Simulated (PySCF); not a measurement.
The cost of calculations on C15H12O4

C15H12O4 (SMILES Oc1ccc(Cc2cc3cc(O)c(O)cc3o2)cc1) has 31 atoms, and is taken here as neutral and with spin multiplicity 1. An NMR calculation at the B3LYP/pcSseg-1 level (383 basis functions) finished in 8.3 min in PySCF, on 1 thread of an Intel Xeon Platinum 8259CL (Cascade Lake).

Neighbour distances: C–O 1.35 to 1.38 Å, C–C 1.36 to 1.51 Å, O–H 0.96 to 0.97 Å, C–H 1.07 to 1.09 Å. NMR calculations, computed with PySCF 2.14.0 (with in-house routines). Settings: pcSseg-1 (383 functions); density fitting. Hardware for each run: 1 thread of an Intel Xeon Platinum 8259CL (Cascade Lake).

Method  Mean C shielding (ppm)  Mean H shielding (ppm)  HOMO–LUMO gap (eV)  Wall time
PBE     57.4                    25.89                   3.38                15 min
B3LYP   53.5                    26.05                   4.79                8.3 min
PBE0    59.6                    25.83                   5.16                11 min

No ratio to PBE is drawn for B3LYP or PBE0, because of possibly different loads on the hosts. A busy host probably lengthened the runs of PBE, B3LYP and PBE0.

Times are wall-clock times, each measured once on a shared host, where other jobs can slow it. The results hold for the settings shown, and need not be converged.
